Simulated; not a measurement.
# What LDA and CCSD(T) cost for AlBSbH5

AlBSbH5 (SMILES [BH2][AlH][SbH2]) has 8 atoms, and is taken here as neutral and with spin multiplicity 1. A run at the CCSD(T)/def2-TZVPP level (193 basis functions) needed 76 s, on 2 threads of an Arm Neoverse V1.

Neighbour distances include: Al–Sb 2.66 Å, Al–B 2.10 Å, Sb–H 1.71 Å, Al–H 1.59 Å. Single points, computed with an electronic-structure code. Settings: core potential. Hardware for each run: 2 threads of an Arm Neoverse V1.

| Method | Basis | Energy (hartree) | Correlation energy (hartree) | HOMO–LUMO gap (eV) | Dipole (D) | Wall time | Notes |
| --- | --- | --- | --- | --- | --- | --- | --- |
| LDA | def2-TZVPP (193 functions) | −508.73571 | – | 2.27 | – | 1.4 s |  |
| BLYP-D4 | def2-TZVPP (193 functions) | −510.43794 | – | 2.43 | – | 2.5 s |  |
| B97M-V | def2-TZVPP (193 functions) | −510.44915 | – | 2.75 | – | 12 s |  |
| r²SCAN-D4 | def2-TZVPP (193 functions) | −510.54052 | – | 2.89 | 0.42 | 5.5 s | also forces |
| HSE06-D4 | def2-TZVPP (193 functions) | −510.33906 | – | 3.46 | – | 3.5 s |  |
| PBE0-D4 | def2-TZVPP (193 functions) | −510.34973 | – | 4.22 | – | 3.2 s |  |
| ωB97X-V | def2-TZVPP (193 functions) | −510.43033 | – | 8.37 | – | 9.5 s |  |
| PBE-QIDH | def2-TZVPP (193 functions) | −510.04965 | – | – | – | 6.5 s | 10 frozen orbitals |
| MP2 | def2-QZVPP (359 functions) | −509.53488 | −0.78497 | – | – | 17 s | 10 frozen orbitals |
| RPA@PBE | def2-TZVPP (193 functions) | −509.58398 | −0.88788 | – | – | 6.0 s | 10 frozen orbitals |
| CCSD(T) | def2-TZVPP (193 functions) | −509.32511 | −0.58497 | – | – | 76 s | 10 frozen orbitals |

On like hardware and at like settings, PBE-QIDH/def2-TZVPP took about 4.5 times as long as LDA/def2-TZVPP, RPA@PBE/def2-TZVPP about 4.1 times and CCSD(T)/def2-TZVPP about 52 times. No ratio to LDA/def2-TZVPP is drawn for r²SCAN-D4/def2-TZVPP or MP2/def2-QZVPP, since the runs differ in settings.

The CCSD(T)/def2-TZVPP run was launched with `dft run in.yaml --threads 2 --pin off --events-out ev --progress --plain --max-ram 4352MiB`.

Times are wall-clock times, each measured once on a host shared with other jobs, which makes it rough. The program was a development build of December 2026, and later builds may differ in speed. Unless noted, its times include a search for a lower state from other starts. The results hold for the settings shown, and need not be converged.
